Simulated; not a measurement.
# Timings for GeSi2H5: HF and r²SCAN

GeSi2H5 has 8 atoms, and is taken here with a charge of −1 and with spin multiplicity 1. A run at the r²SCAN-D4/def2-SVPD level (126 basis functions) took 1.3 s, on 2 threads of an Intel Xeon 6975P-C (Granite Rapids). Every run below took under ten seconds.

Neighbour distances: Ge–Si 2.34 to 2.37 Å, Si–H 1.49 to 1.55 Å. No bond of normal length joins GeSi2H4 and H, which come within 1.93 Å. Single points, computed with an electronic-structure code. Each one ran with 2 threads of an Intel Xeon 6975P-C (Granite Rapids).

| Method | Basis | Energy (hartree) | HOMO–LUMO gap (eV) | Wall time | Notes |
| --- | --- | --- | --- | --- | --- |
| r²SCAN-D4 | def2-SVPD (126 functions) | −2658.46523 | 1.33 | 1.3 s | no search from other starts |
| HF | STO-3G (41 functions) | −2625.60147 | – | 0.14 s |  |

No ratio is drawn from the two times, since the runs differ in settings.

The r²SCAN-D4/def2-SVPD run was launched with `dft run input.yaml --threads 2 --pin off --max-ram 4350MiB --events-out events.jsonl --progress --plain --runs-dir runs`.

Each time is the wall time of a single run on a host shared with other jobs, which makes it rough. The program was a development build of December 2026, and later builds may differ in speed. Unless noted, its times include a search for a lower state from other starts. Results belong to these settings; their convergence is not shown here.
